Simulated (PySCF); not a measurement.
# The cost of calculations on C8H9F3O

C8H9F3O (SMILES OCC(F)(F)F.c1ccccc1) has 21 atoms, and is taken here as neutral and with spin multiplicity 1. An NMR calculation at the PBE0/pcSseg-1 level (249 basis functions) finished in 88 s in PySCF, on 1 thread of an Arm Neoverse V1. Every run below took under five minutes.

Neighbour distances include: C–F 1.34 Å, C–O 1.39 Å, C–C 1.38 to 1.53 Å, O–H 0.97 Å. No bond of normal length joins C2H3F3O and C6H6, which come within 2.50 Å. TDDFT calculation with polarisability, computed with PySCF 2.14.0 (with in-house routines). Settings: STO-3G (69 functions); density fitting. CAM-B3LYP (6 singlets and 4 triplets) took 22 s on 1 thread of an Arm Neoverse V1. Result: lowest singlet excitation 6.58 eV, HOMO–LUMO gap 9.16 eV.

The geometry is the same as above. NMR calculation with field gradients, computed with PySCF 2.14.0 (with in-house routines). Settings: pcSseg-1 (249 functions); density fitting. PBE0 took 88 s on 1 thread of an Arm Neoverse V1. Result: mean C shielding 60.4 ppm, mean H shielding 25.89 ppm, HOMO–LUMO gap 7.08 eV.

Each time is the wall time of a single run on a host shared with other jobs, which makes it rough. Results belong to these settings; their convergence is not shown here.
